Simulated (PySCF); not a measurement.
# C5H7O2 at 2 levels of theory: results, times and hardware

C5H7O2 (SMILES O=[C]C1CCCO1) has 14 atoms, and is taken here as neutral and with spin multiplicity 2. A run at the M06-2X/def2-TZVP level (259 basis functions) finished in 86 s in PySCF, on 1 thread of an Arm Neoverse V1. Every run below took under five minutes.

Neighbour distances: C–O 1.18 to 1.42 Å, C–C 1.53 to 1.54 Å, C–H 1.10 Å. Single points, run with PySCF 2.14.0 (with in-house routines). Settings: unrestricted; density fitting. Each run used 1 thread of an Arm Neoverse V1.
- LDA (aug-cc-pVDZ, 224 functions): 28 s; energy −342.28793 hartree, dipole 2.97 D
- M06-2X (def2-TZVP, 259 functions): 86 s; energy −345.10598 hartree, dipole 2.99 D

No ratio is drawn from the two times, since the runs differ in settings.

Times are wall-clock times, each measured once on a host shared with other jobs, which makes it rough. Results belong to these settings; their convergence is not shown here.
